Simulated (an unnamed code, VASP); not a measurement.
# What PBE and r²SCAN cost for Cs2PdCl4

The system is a crystal of composition Cs2PdCl4. A run at the r²SCAN level (7 atoms, 6×6×6 k mesh) finished in 38 s in the unnamed code, on 1 thread of an Arm Neoverse V2.

Cell: 7 atoms, space group I4/mmm, edges of 7.194 Å, angles of 115.6°, 115.6° and 97.9°, 39.72 Å³ per atom. Single points, computed with the unnamed code. Settings: a 6×6×6 k mesh; no spin polarisation. Each run used 1 thread of an Arm Neoverse V2.

| Method | Basis | Gap (eV) | Pressure (GPa) | Largest force (eV/Å) | Wall time | Notes |
| --- | --- | --- | --- | --- | --- | --- |
| PBE | PAW, 420 eV | 1.75 | – | – | 21 s | started from an earlier run; also analysis of states |
| r²SCAN | PAW, 500 eV | 2.04 | −0.6 | 0.077 | 38 s | also forces and stress |

No cost ratio is given, since the runs differ in settings.

Starting cell: 7 atoms, space group I4/mmm, edges of 6.985 Å, angles of 115.8°, 115.8° and 97.5°, 36.29 Å³ per atom. Relaxation of cell and atoms, computed with VASP 6.6.1. Settings: plane waves to 550 eV with PAW (Cl, Cs_sv, Pd); a 4×4×4 k mesh; no spin polarisation; r²SCAN+rVV10. Result: relaxed volume 36.05 Å³/atom, gap 1.99 eV.

The r²SCAN run was launched with `dft run input.yaml --threads 1 --pin off --max-ram 2560MiB --backend cpu --events-out ev --progress --plain --runs-dir out`.

Times are wall-clock times, each measured once on a shared host, where other jobs can slow it. The unnamed code was a development build of December 2026, and later builds may differ in speed. Gaps are read on the k mesh, which can miss the band edges. The results hold for the settings shown, and need not be converged.
